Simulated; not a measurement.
# C3H9BF2Si2: results and run times by method

C3H9BF2Si2 (SMILES FB(F)CC([SiH3])=C[SiH3]) has 17 atoms, and is taken here as neutral and with spin multiplicity 1. A run at the r²SCAN-D4/def2-SVP level (165 basis functions) finished in 3.0 s, on 4 threads of an Arm Neoverse V1. Every run below took under ten seconds.

Neighbour distances include: Si–C 1.88 to 1.89 Å, B–F 1.32 Å, C–C 1.34 to 1.52 Å, B–C 1.57 Å. Single points, run with an electronic-structure code. Each run used 4 threads of an Arm Neoverse V1.

| Method | Basis | Energy (hartree) | Wall time | Notes |
| --- | --- | --- | --- | --- |
| r²SCAN-D4 | def2-SVP (165 functions) | −922.68289 | 3.0 s | no search from other starts |
| HF | STO-3G (57 functions) | −909.22576 | 0.28 s |  |

No ratio is drawn from the two times, since the runs differ in settings.

The r²SCAN-D4/def2-SVP run was launched with `dft run input.yaml --threads 4 --pin off --max-ram 7830MiB --events-out events.jsonl --progress --plain --runs-dir runs`.

Each time is the wall time of a single run on a host shared with other jobs, which makes it rough. The program was a development build of December 2026, and later builds may differ in speed. Unless noted, its times include a search for a lower state from other starts. Results belong to these settings; their convergence is not shown here.
